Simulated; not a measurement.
# Timings for SnN2H4Cl2: BHLYP and ωB97X

SnN2H4Cl2 has 9 atoms, and is taken here with a charge of −1 and with spin multiplicity 2. A run at the ωB97X/x2c-TZVPPall level (262 basis functions) finished in 62 s, on 4 threads of an AMD EPYC.

Neighbour distances: Sn–Cl 2.32 Å, Sn–N 2.00 Å, N–H 1.01 Å. Single points, run with an electronic-structure code. Each one ran with 4 threads of an AMD EPYC.

| Method | Basis | Energy (hartree) | Wall time | Notes |
| --- | --- | --- | --- | --- |
| BHLYP-D3(BJ)-ATM | def2-TZVPP (252 functions) | −1246.67606 | 22 s | unrestricted; core potential |
| ωB97X | x2c-TZVPPall (262 functions) | −7212.23770 | 62 s | restricted open-shell; also forces |

No cost ratio is given, since the runs differ in settings.

The ωB97X/x2c-TZVPPall run was launched with `dft run in.yaml --threads 4 --pin off --events-out ev --progress --plain --max-ram 10444MiB`.

Times are wall-clock times, each measured once on a shared host, where other jobs can slow it. The program was a development build of December 2026, and later builds may differ in speed. Unless noted, its times include a search for a lower state from other starts. The results hold for the settings shown, and need not be converged.
